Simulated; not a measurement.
What PBE and RPA@PBE cost for C10H30Ge4

C10H30Ge4 (SMILES [CH3][Ge]([CH3])([CH3])[Ge]([CH3])([CH3])[Ge]([CH3])([CH3])[Ge]([CH3])([CH3])[CH3]) has 44 atoms, and is taken here as neutral and with spin multiplicity 1. A run at the RPA@PBE/def2-SVP level (418 basis functions) needed 11 s, on one NVIDIA H100 GPU and 2 threads of an AMD EPYC 7R13 (Zen 3), building on an earlier run. Every run below took under a minute.

Neighbour distances: Ge–Ge 2.45 Å, Ge–C 1.98 to 1.99 Å, C–H 1.11 Å. Single points, computed with an electronic-structure code. Settings: no search from other starts. Each one ran with one NVIDIA H100 GPU and 2 threads of an AMD EPYC 7R13 (Zen 3).

Method     Basis                      Energy (hartree)  Correlation energy (hartree)  HOMO–LUMO gap (eV)  Dipole (D)  Wall time  Notes
PBE-D4     def2-TZVP (682 functions)  −8705.60163       –                             4.80                –           4.6 s      density fitting; started from an earlier run
revPBE-D4  def2-TZVP (682 functions)  −8706.74912       –                             4.89                –           7.5 s      density fitting; started from an earlier run
r²SCAN-D4  def2-TZVP (682 functions)  −8707.13355       –                             5.22                0.02        8.0 s      density fitting; started from an earlier run; also forces
HF         STO-3G (152 functions)     −8598.84876       –                             16.15               –           3.4 s
PBE0-D4    def2-TZVP (682 functions)  −8705.90199       –                             6.49                0.02        6.0 s      density fitting; started from an earlier run; also forces
ωB97M-V    def2-TZVP (682 functions)  −8706.67743       –                             9.92                –           12 s       density fitting; started from an earlier run
B2PLYP     def2-TZVP (682 functions)  −8705.50540       –                             –                   –           10 s       46 frozen orbitals; density fitting; started from an earlier run
MP2        def2-SVP (418 functions)   −8698.77247       −2.40501                      –                   –           7.5 s      46 frozen orbitals; started from an earlier run
RPA@PBE    def2-SVP (418 functions)   −8700.08512       −3.86367                      –                   –           11 s       46 frozen orbitals; started from an earlier run

No ratio to PBE-D4/def2-TZVP is drawn for the higher levels, because of different settings or a start from an earlier run.

The RPA@PBE/def2-SVP run was launched with:
    dft run in.yaml --threads 2 --pin off --events-out ev --progress --plain --max-ram 32768MiB --backend cuda --devices 0, --max-vram 18GiB

Times are wall-clock times, each measured once on a shared host, where other jobs can slow it. Other jobs may have used the GPU too. The times of the program are those of a development build of December 2026. Results belong to these settings; their convergence is not shown here.
